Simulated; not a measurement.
# The cost of calculations on C4H5BO2

C4H5BO2 (SMILES OC1=C(O)C=CB1) has 12 atoms, and is taken here as neutral and with spin multiplicity 1. A run at the r²SCAN-D4/def2-SVP level (123 basis functions) took 1.3 s, on 2 threads of an Intel Xeon 6975P-C (Granite Rapids). Every run below took under ten seconds.

Neighbour distances include: C–O 1.35 to 1.38 Å, C–C 1.33 to 1.49 Å, B–C 1.54 to 1.59 Å, O–H 0.96 Å. Single points, run with an electronic-structure code. Each one ran with 2 threads of an Intel Xeon 6975P-C (Granite Rapids).
- r²SCAN-D4 (def2-SVP, 123 functions; no search from other starts): 1.3 s; energy −330.22723 hartree, HOMO–LUMO gap 1.02 eV
- HF (STO-3G, 40 functions): 0.16 s; energy −324.49425 hartree

No cost ratio is given, since the runs differ in settings.

The r²SCAN-D4/def2-SVP run was launched with `dft run input.yaml --threads 2 --pin off --max-ram 5220MiB --events-out events.jsonl --progress --plain --runs-dir runs`.

Times are wall-clock times, each measured once on a shared host, where other jobs can slow it. The program was a development build of December 2026, and later builds may differ in speed. Unless noted, its times include a search for a lower state from other starts. Results belong to these settings; their convergence is not shown here.
